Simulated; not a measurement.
# MoI4 at 3 levels of theory: results, times and hardware

MoI4 has 5 atoms, and is taken here with a charge of +1 and with spin multiplicity 4, which need not be its ground state. A run at the PBE0-D4/def2-TZVP level (240 basis functions) needed 2.9 min, on 4 threads of an Intel Xeon Platinum 8375C (Ice Lake).

Neighbour distances: Mo–I 2.59 Å. Single points, computed with an electronic-structure code. Settings: def2-TZVP (240 functions); unrestricted; no search from other starts; core potential. Each run used 4 threads of an Intel Xeon Platinum 8375C (Ice Lake).

| Method | Energy (hartree) | Wall time | Notes |
| --- | --- | --- | --- |
| PBE-D4 | −1258.91335 | 25 s | started from an earlier run |
| r²SCAN-D4 | −1259.41654 | 60 s | started from an earlier run |
| PBE0-D4 | −1258.94683 | 2.9 min |  |

No ratio to PBE-D4 is drawn for r²SCAN-D4 or PBE0-D4, because of different settings or a start from an earlier run.

The PBE0-D4 run was launched with `dft run in.yaml --threads 4 --pin off --events-out ev --progress --plain --max-ram 8704MiB`.

Each time is the wall time of a single run on a host shared with other jobs, which makes it rough. The program was a development build of December 2026, and later builds may differ in speed. Results belong to these settings; their convergence is not shown here.
